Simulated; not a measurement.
# CuSi12N16: results and run times by method

The system is a supercell of composition CuSi12N16 with a charge of +1 per cell. A run at the HSE06 level (29 atoms, 1×1×1 shifted k mesh) needed 7.4 s, on one NVIDIA H100 GPU and 2 threads of an AMD EPYC 7R13 (Zen 3).

Cell: 29 atoms, edges of 7.664, 7.664 and 5.853 Å, angles of 90°, 90° and 120°, 10.27 Å³ per atom. Single points with forces, run with an electronic-structure code. Settings: a 1×1×1 shifted k mesh; no spin polarisation. Hardware for each run: one NVIDIA H100 GPU and 2 threads of an AMD EPYC 7R13 (Zen 3).

| Method | Basis | Gap (eV) | Largest force (eV/Å) | Wall time |
| --- | --- | --- | --- | --- |
| LDA | PAW, 420 eV | 3.18 | 0.120 | 3.8 s |
| PBEsol | PAW, 420 eV | 3.20 | 0.065 | 3.2 s |
| r²SCAN | PAW, 500 eV | 3.70 | 0.085 | 3.9 s |
| HSE06 | PAW, 420 eV | 5.35 | 0.129 | 7.4 s |

No ratio to LDA is drawn for r²SCAN or HSE06, because of different settings or a GPU on a shared host. From LDA to HSE06 the gap goes from 3.18 to 5.35 eV.

Each time is the wall time of a single run on a host shared with other jobs, which makes it rough. Other jobs may have used the GPU too. The program was a development build of December 2026, and later builds may differ in speed. Gaps lie between the cell's highest filled and lowest empty level on the k mesh. The 1×1×1 mesh is coarse, and a denser one would cost more. Results belong to these settings; their convergence is not shown here.
